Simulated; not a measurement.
# The cost of calculations on CH4Al2

CH4Al2 has 7 atoms, and is taken here with a charge of +1 and with spin multiplicity 2. A run at the CCSD(T)/def2-TZVPP level (171 basis functions) took 51 s, on 2 threads of an Arm Neoverse V1. Every run below took under a minute.

Neighbour distances: Al–Al 2.44 Å, Al–C 1.96 Å, Al–H 1.59 Å, C–H 1.09 to 1.13 Å. Single points, run with an electronic-structure code. Settings: unrestricted. Each one ran with 2 threads of an Arm Neoverse V1.

| Method | Basis | Energy (hartree) | Correlation energy (hartree) | Wall time | Notes |
| --- | --- | --- | --- | --- | --- |
| PBE-D4 | def2-TZVPP (171 functions) | −524.72059 | – | 3.8 s |  |
| r²SCAN-D4 | def2-TZVPP (171 functions) | −524.96889 | – | 9.5 s |  |
| B3LYP-D4 | def2-TZVPP (171 functions) | −525.09961 | – | 6.5 s |  |
| PBE0-D4 | def2-TZVPP (171 functions) | −524.77044 | – | 5.5 s |  |
| ωB97M-V | def2-TZVPP (171 functions) | −524.97967 | – | 16 s |  |
| B2PLYP | def2-TZVPP (171 functions) | −524.77043 | – | 11 s | 11 frozen orbitals |
| MP2 | def2-QZVPP (317 functions) | −524.06456 | −0.31342 | 36 s | 11 frozen orbitals |
| CCSD(T) | def2-TZVPP (171 functions) | −524.07633 | −0.34128 | 51 s | 11 frozen orbitals |

No ratio to PBE-D4/def2-TZVPP is drawn for the higher levels, because of different settings or searches for a lower state.

The CCSD(T)/def2-TZVPP run was launched with `dft run in.yaml --threads 2 --pin off --events-out ev --progress --plain --max-ram 4352MiB`.

Times are wall-clock times, each measured once on a host shared with other jobs, which makes it rough. The program was a development build of December 2026, and later builds may differ in speed. Unless noted, its times include a search for a lower state from other starts. Results belong to these settings; their convergence is not shown here.
